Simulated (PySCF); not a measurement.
# Timings for C8H14O: WP04 and B3LYP

C8H14O (SMILES C=C1CCCC(OC)C1) has 23 atoms, and is taken here as neutral and with spin multiplicity 1. A run at the B3LYP/def2-SVP level (196 basis functions) finished in 40 s in PySCF, on 1 thread of an Intel Xeon at 2.5 GHz.

Neighbour distances: C–O 1.40 to 1.42 Å, C–C 1.32 to 1.53 Å, C–H 1.08 to 1.10 Å. NMR calculation, computed with PySCF 2.14.0 (with in-house routines). Settings: 6-31G* (154 functions); density fitting. WP04 took 63 s on 1 thread of an Intel Xeon at 2.5 GHz. Result: mean C shielding 122.1 ppm, mean H shielding 29.99 ppm, HOMO–LUMO gap 6.63 eV.

The geometry is the same as above. Single point, run with PySCF 2.14.0 (with in-house routines). Settings: def2-SVP (196 functions); density fitting. B3LYP took 40 s on 1 thread of an Intel Xeon at 2.5 GHz. Result: energy −388.19678 hartree, HOMO–LUMO gap 7.07 eV, dipole 1.35 D.

Times are wall-clock times, each measured once on a host shared with other jobs, which makes it rough. Results belong to these settings; their convergence is not shown here.
